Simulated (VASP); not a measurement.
# Timings for Cu3C: PBE and r²SCAN

The system is a crystal of composition Cu3C. A run at the r²SCAN level (8 atoms, 8×8×6 k mesh) needed 23 min in VASP, with 1 MPI rank on an AMD EPYC (Zen 5).

Cell: 8 atoms, space group Cmcm, edges of 3.973, 3.973 and 5.828 Å, angles of 90°, 90° and 73.4°, 11.02 Å³ per atom. Single points with forces and stress, run with VASP 6.6.1. Settings: an 8×8×6 k mesh; no spin polarisation.

| Method | Basis | Gap (eV) | Pressure (GPa) | Largest force (eV/Å) | Wall time | Hardware |
| --- | --- | --- | --- | --- | --- | --- |
| PBE | PAW (C, Cu), 600 eV | none | 0.5 | 0.019 | 3.9 min | 1 MPI rank, Intel Xeon |
| r²SCAN | PAW (C, Cu), 660 eV | none | −4.4 | 0.041 | 23 min | 1 MPI rank, AMD EPYC (Zen 5) |

No ratio is drawn from the two times, since the runs differ in hardware and settings. The time of r²SCAN includes a first step with PBE, which took 5.5 min.

Each step of the r²SCAN run was launched with `mpirun -np 1 vasp_std > vasp.out`.

Each time is the wall time of a single run on a shared host, where other jobs can slow it. The results hold for the settings shown, and need not be converged.
